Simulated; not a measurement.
The cost of calculations on SnSiH4O2

SnSiH4O2 (SMILES O[SiH2][O][SnH]) has 8 atoms, and is taken here as neutral and with spin multiplicity 3, which need not be its ground state. A run at the PBE0/def2-TZVPD level (215 basis functions) finished in 12 s, on 2 threads of an Arm Neoverse V2.

Neighbour distances include: Sn–O 2.01 Å, Si–O 1.65 to 1.66 Å, Sn–H 1.80 Å, Si–H 1.49 to 1.50 Å. Single point, computed with an electronic-structure code. Settings: def2-TZVPD (215 functions); unrestricted; core potential. PBE0 took 12 s on 2 threads of an Arm Neoverse V2. Result: energy −656.46852 hartree.

Another geometry was used too. Neighbour distances include: Sn–O 2.00 Å, Si–O 1.62 to 1.63 Å, Sn–H 1.93 Å, Si–H 1.46 Å. Single point, run with an electronic-structure code. Settings: def2-SVP (92 functions); unrestricted; no search from other starts; core potential. r²SCAN-D4 took 3.6 s on 2 threads of an Arm Neoverse V2. Result: energy −656.41645 hartree.

The PBE0/def2-TZVPD run was launched with:
    dft run input.yaml --threads 2 --pin off --max-ram 5220MiB --events-out events.jsonl --progress --plain --runs-dir runs

Each time is the wall time of a single run on a shared host, where other jobs can slow it. The program was a development build of December 2026, and later builds may differ in speed. Unless noted, its times include a search for a lower state from other starts. Results belong to these settings; their convergence is not shown here.
